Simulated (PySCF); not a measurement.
What X3LYP and PBE0 cost for C5H7F3S

C5H7F3S (SMILES CSC=C(CF)C(F)F) has 16 atoms, and is taken here as neutral and with spin multiplicity 1. An NMR calculation at the PBE0/pcSseg-1 level (195 basis functions) finished in 28 s in PySCF, on 1 thread of an Arm Neoverse V1. Every run below took under a minute.

Neighbour distances: C–S 1.74 to 1.82 Å, C–F 1.36 to 1.37 Å, C–C 1.33 to 1.50 Å, C–H 1.08 to 1.10 Å. NMR calculations with field gradients, run with PySCF 2.14.0 (with in-house routines). Settings: pcSseg-1 (195 functions); density fitting. Hardware for each run: 1 thread of an Arm Neoverse V1.

Method  Mean C shielding (ppm)  Mean H shielding (ppm)  HOMO–LUMO gap (eV)  Wall time
PBE0    88.1                    27.23                   6.04                28 s
X3LYP   81.9                    27.32                   5.77                36 s

No ratio is drawn from the two times, since the runs differ in settings.

Each time is the wall time of a single run on a host shared with other jobs, which makes it rough. Results belong to these settings; their convergence is not shown here.
